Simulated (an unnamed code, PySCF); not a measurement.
# How long does CCSD(T) take for TaNHCl3?

TaNHCl3 has 6 atoms, and is taken here as neutral and with spin multiplicity 1. A run at the CCSD(T)/def2-TZVP level (188 basis functions) took 58 s in the unnamed code, on 4 threads of an Arm Neoverse V2, building on an earlier run.

Neighbour distances: Ta–Cl 2.30 Å, Ta–N 1.74 Å, N–H 1.01 Å. Single points, computed with the unnamed code. Settings: def2-TZVP (188 functions); no search from other starts; core potential; started from an earlier run. Each run used 4 threads of an Arm Neoverse V2.

| Method | Energy (hartree) | Correlation energy (hartree) | HOMO–LUMO gap (eV) | Dipole (D) | Wall time | Notes |
| --- | --- | --- | --- | --- | --- | --- |
| PBE-D4 | −1492.71115 | – | 4.15 | – | 1.4 s |  |
| B97M-V | −1492.93307 | – | 4.62 | – | 7.0 s |  |
| r²SCAN-D4 | −1493.21028 | – | 4.56 | 1.09 | 4.0 s | also forces |
| B3LYP-D4 | −1493.36543 | – | 5.79 | – | 2.1 s |  |
| HSE06-D4 | −1492.74115 | – | 5.49 | – | 2.2 s |  |
| PBE0-D4 | −1492.76767 | – | 6.27 | – | 2.1 s |  |
| PBE-QIDH | −1492.39382 | – | – | – | 3.9 s | 16 frozen orbitals |
| RPA@PBE | −1491.85409 | −1.70722 | – | – | 3.4 s | 16 frozen orbitals |
| CCSD(T) | −1491.42290 | −1.19771 | – | – | 58 s | 16 frozen orbitals |

No ratio to PBE-D4 is drawn for the higher levels, because of different settings or a start from an earlier run.

Another geometry was used too. Neighbour distances: Ta–Cl 2.29 Å, Ta–N 1.75 Å, N–H 1.01 Å. Single points, run with PySCF 2.14.0. Settings: density fitting; core potential. Hardware for each run: 2 threads of an Intel Xeon Platinum 8259CL (Cascade Lake).

| Method | Basis | Energy (hartree) | Correlation energy (hartree) | HOMO–LUMO gap (eV) | Dipole (D) | Notes |
| --- | --- | --- | --- | --- | --- | --- |
| PBE-D4 | def2-TZVPP (227 functions) | −1492.71522 | – | 4.16 | 1.01 |  |
| r²SCAN-D4 | def2-TZVPP (227 functions) | −1493.21527 | – | 4.57 | 1.03 |  |
| PBE0-D4 | def2-TZVPP (227 functions) | −1492.77273 | – | 6.28 | 1.04 |  |
| PBE-QIDH | def2-TZVPP (227 functions) | −1492.42266 | – | – | – | 16 frozen orbitals |
| MP2 | def2-TZVPP (227 functions) | −1491.42086 | −1.18910 | – | – | 16 frozen orbitals |
| CCSD(T) | def2-SVP (105 functions) | −1490.57585 | −0.90903 | – | – | 16 frozen orbitals |

The CCSD(T)/def2-TZVP run was launched with `dft run in.yaml --threads 4 --pin off --events-out ev --progress --plain --max-ram 3916MiB`.

Each time is the wall time of a single run on a host shared with other jobs, which makes it rough. The times of the unnamed code are those of a development build of December 2026. The results hold for the settings shown, and need not be converged.
